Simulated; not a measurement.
Timings for Sn3H4: PBE, CCSD(T) and more

Sn3H4 has 7 atoms, and is taken here as neutral and with spin multiplicity 1. A run at the CCSD(T)/def2-TZVP level (174 basis functions) took 73 s, on 4 threads of an Arm Neoverse V2, building on an earlier run. Every run below took under five minutes.

Neighbour distances: Sn–Sn 2.86 to 3.41 Å, Sn–H 1.80 to 2.03 Å. Single points, run with an electronic-structure code. Settings: def2-TZVP (174 functions); no search from other starts; core potential; started from an earlier run. Hardware for each run: 4 threads of an Arm Neoverse V2.

Method     Energy (hartree)  Correlation energy (hartree)  HOMO–LUMO gap (eV)  Dipole (D)  Wall time  Notes
LDA        −644.27632        –                             1.75                –           0.80 s
PBE-D4     −645.30865        –                             1.83                1.41        1.6 s      also forces
r²SCAN-D4  −645.54697        –                             2.09                –           3.1 s
HSE06-D4   −645.32070        –                             2.49                –           2.3 s
PBE0-D4    −645.32552        –                             3.21                –           2.9 s
CCSD(T)    −643.34469        −0.99441                      –                   –           73 s       12 frozen orbitals

No ratio to PBE-D4 is drawn for the higher levels, since the runs differ in settings.

The CCSD(T) run was launched with:
    dft run in.yaml --threads 4 --pin off --events-out ev --progress --plain --max-ram 3916MiB

Times are wall-clock times, each measured once on a host shared with other jobs, which makes it rough. The times of the program are those of a development build of December 2026. Results belong to these settings; their convergence is not shown here.
